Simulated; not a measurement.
# How long does CCSD(T) take for C5H8BN?

C5H8BN (SMILES Bn1ccc(C)c1) has 15 atoms, and is taken here as neutral and with spin multiplicity 1. A run at the CCSD(T)/def2-SVP level (138 basis functions) finished in 26 s, on 2 threads of an Intel Xeon Platinum 8488C (Sapphire Rapids).

Neighbour distances include: C–N 1.40 Å, C–C 1.36 to 1.50 Å, B–N 1.42 Å, C–H 1.09 to 1.10 Å. Single points, run with an electronic-structure code. Each run used 2 threads of an Intel Xeon Platinum 8488C (Sapphire Rapids).

| Method | Basis | Energy (hartree) | Correlation energy (hartree) | Wall time | Notes |
| --- | --- | --- | --- | --- | --- |
| MP2 | def2-TZVPP (329 functions) | −274.35507 | −1.11289 | 14 s | 7 frozen orbitals |
| CCSD(T) | def2-SVP (138 functions) | −273.95354 | −1.00870 | 26 s | 7 frozen orbitals |

No cost ratio is given, since the runs differ in settings.

Another geometry was used too. Neighbour distances include: C–N 1.38 Å, C–C 1.35 to 1.49 Å, B–N 1.41 Å, C–H 1.07 to 1.09 Å. Single point, run with an electronic-structure code. Settings: def2-SVP (138 functions); no search from other starts. r²SCAN-D4 took 2.1 s on 2 threads of an Intel Xeon Platinum 8488C (Sapphire Rapids). Result: energy −274.58960 hartree, HOMO–LUMO gap 3.74 eV.

The CCSD(T)/def2-SVP run was launched with `dft run input.yaml --threads 2 --pin off --max-ram 5220MiB --events-out events.jsonl --progress --plain --runs-dir runs`.

Times are wall-clock times, each measured once on a shared host, where other jobs can slow it. The times of the program are those of a development build of December 2026. Unless noted, its times include a search for a lower state from other starts. The results hold for the settings shown, and need not be converged.
